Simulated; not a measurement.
# How long does HSE06 take for Ti15O32?

The system is a supercell of composition Ti15O32. A run at the HSE06 level (47 atoms, 1×1×1 shifted k mesh) finished in 18 s, on one NVIDIA H100 GPU and 4 threads of an AMD EPYC 7R13 (Zen 3).

Cell: 47 atoms, edges of 9.183, 9.183 and 5.878 Å, angles of 90°, 10.55 Å³ per atom. Single point with forces, populations and analysis of states, computed with an electronic-structure code. Settings: plane waves to 420 eV with PAW; a 1×1×1 shifted k mesh; no spin polarisation; symmetry off. HSE06 took 18 s on one NVIDIA H100 GPU and 4 threads of an AMD EPYC 7R13 (Zen 3). Result: gap 0.44 eV, largest force 0.476 eV/Å.

At one k point in this cell, the results of HSE06 may be off.

Another structure of this composition, at the start: 47 atoms, edges of 7.534, 7.839 and 10.436 Å, angles of 83.4°, 79.6° and 76.1°, 12.49 Å³ per atom. Relaxation of the atoms, run with an electronic-structure code. Further output: populations. Settings: plane waves to 420 eV with PAW; a 2×2×1 k mesh; spin-polarised. PBE took 8.5 min on 4 threads of an Arm Neoverse V2. Result: gap 0.14 eV, net moment 4.00 μB.

The HSE06 run was launched with `dft run in.yaml --threads 4 --pin off --max-ram 38950MiB --runs-dir r --events-out ev --progress --plain --backend cuda --devices 0, --max-vram 37GiB`.

Each time is the wall time of a single run on a shared host, where other jobs can slow it. Other jobs may have used the GPU too. The program was a development build of December 2026, and later builds may differ in speed. With spin, its times can include a search for a lower state. Gaps lie between the cell's highest filled and lowest empty level on the k mesh. The 1×1×1 mesh is coarse, and a denser one would cost more. Results belong to these settings; their convergence is not shown here.
